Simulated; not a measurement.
# Timings for C3H9GeNSi: HF and r²SCAN

C3H9GeNSi (SMILES CC#[C][GeH2][SiH2]N) has 15 atoms, and is taken here as neutral and with spin multiplicity 1. A run at the r²SCAN-D4/def2-SVP level (151 basis functions) took 2.0 s, on 4 threads of an Arm Neoverse V1. Every run below took under ten seconds.

Neighbour distances include: Ge–Si 2.36 Å, Ge–C 1.90 Å, Si–N 1.73 Å, C–C 1.21 to 1.45 Å. Single points, computed with an electronic-structure code. Each one ran with 4 threads of an Arm Neoverse V1.

| Method | Basis | Energy (hartree) | Wall time | Notes |
| --- | --- | --- | --- | --- |
| r²SCAN-D4 | def2-SVP (151 functions) | −2540.32397 | 2.0 s | no search from other starts |
| HF | STO-3G (56 functions) | −2508.53995 | 0.26 s |  |

No ratio is drawn from the two times, since the runs differ in settings.

The r²SCAN-D4/def2-SVP run was launched with `dft run input.yaml --threads 4 --pin off --max-ram 7830MiB --events-out events.jsonl --progress --plain --runs-dir runs`.

Each time is the wall time of a single run on a host shared with other jobs, which makes it rough. The program was a development build of December 2026, and later builds may differ in speed. Unless noted, its times include a search for a lower state from other starts. The results hold for the settings shown, and need not be converged.
